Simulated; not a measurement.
# C3H11BFN: results and run times by method

C3H11BFN (SMILES CCC[BH-]([NH3+])F) has 17 atoms, and is taken here as neutral and with spin multiplicity 1. A run at the CCSD(T)/def2-SVP level (139 basis functions) finished in 27 s, on 4 threads of an Arm Neoverse V1. Every run below took under a minute.

Neighbour distances include: B–F 1.41 Å, C–C 1.53 to 1.54 Å, B–N 1.68 Å, B–C 1.61 Å. Single points, run with an electronic-structure code. Hardware for each run: 4 threads of an Arm Neoverse V1.
- MP2 (def2-TZVPP, 340 functions; 6 frozen orbitals): 7.8 s; energy −299.90422 hartree, correlation energy −1.12964 hartree
- CCSD(T) (def2-SVP, 139 functions; 6 frozen orbitals): 27 s; energy −299.43079 hartree, correlation energy −0.99834 hartree

No cost ratio is given, since the runs differ in settings.

Another geometry was used too. Neighbour distances include: B–F 1.39 Å, C–C 1.53 Å, B–N 1.68 Å, B–C 1.62 Å. Single point, run with an electronic-structure code. Settings: def2-SVP (139 functions); no search from other starts. r²SCAN-D4 took 1.8 s on 4 threads of an Arm Neoverse V1. Result: energy −300.07065 hartree.

The CCSD(T)/def2-SVP run was launched with `dft run input.yaml --threads 4 --pin off --max-ram 7830MiB --events-out events.jsonl --progress --plain --runs-dir runs`.

Times are wall-clock times, each measured once on a shared host, where other jobs can slow it. The times of the program are those of a development build of December 2026. Unless noted, its times include a search for a lower state from other starts. Results belong to these settings; their convergence is not shown here.
